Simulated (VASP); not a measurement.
# How long does r²SCAN take for Rb?

The system is a crystal of composition Rb. A run at the r²SCAN level (4 atoms, 4×4×4 k mesh) finished in 31 min in VASP, with 1 MPI rank on an AMD EPYC (Zen 5).

Cell: 4 atoms, space group Cmce, edges of 9.388, 9.388 and 7.470 Å, angles of 90°, 90° and 145°, 94.39 Å³ per atom. Single points with forces and stress, computed with VASP 6.6.1. Settings: a 4×4×4 k mesh; no spin polarisation.
- PBEsol (plane waves to 520 eV with PAW (Rb_sv)): 8.2 min with 1 MPI rank on an AMD EPYC 7571; no gap, pressure 0.6 GPa, largest force 0.627 eV/Å
- r²SCAN (plane waves to 550 eV with PAW (Rb_sv)): 31 min with 1 MPI rank on an AMD EPYC (Zen 5); no gap, pressure 0.6 GPa, largest force 0.645 eV/Å

No ratio is drawn from the two times, since the runs differ in hardware and settings. The forces show that the atoms are well away from equilibrium. The time of r²SCAN includes a first step with PBE, which took 3.9 min.

Each step of the r²SCAN run was launched with `mpirun -np 1 vasp_std > vasp.out`.

Times are wall-clock times, each measured once on a shared host, where other jobs can slow it. The results hold for the settings shown, and need not be converged.
